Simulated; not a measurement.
How long does PBE0 take for B6H4F2?

B6H4F2 has 12 atoms, and is taken here with a charge of −1 and with spin multiplicity 2. A run at the PBE0-D4/def2-TZVPD level (338 basis functions) finished in 1.7 min, on 4 threads of an Intel Xeon at 2.7 GHz.

Neighbour distances: B–F 1.44 Å, B–B 1.73 to 1.75 Å, B–H 1.23 Å. Single points, run with an electronic-structure code. Settings: def2-TZVPD (338 functions); unrestricted; no search from other starts. Each one ran with 4 threads of an Intel Xeon at 2.7 GHz.

Method   Energy (hartree)  Wall time  Notes
BLYP-D4  −351.39417        19 s       started from an earlier run
PBE-D4   −351.07117        24 s       started from an earlier run
PBE0-D4  −351.10027        1.7 min

No ratio to PBE-D4 is drawn for PBE0-D4, since the runs differ in settings.

The PBE0-D4 run was launched with:
    dft run in.yaml --threads 4 --pin off --events-out ev --progress --plain --max-ram 4787MiB

Times are wall-clock times, each measured once on a shared host, where other jobs can slow it. The times of the program are those of a development build of December 2026. Results belong to these settings; their convergence is not shown here.
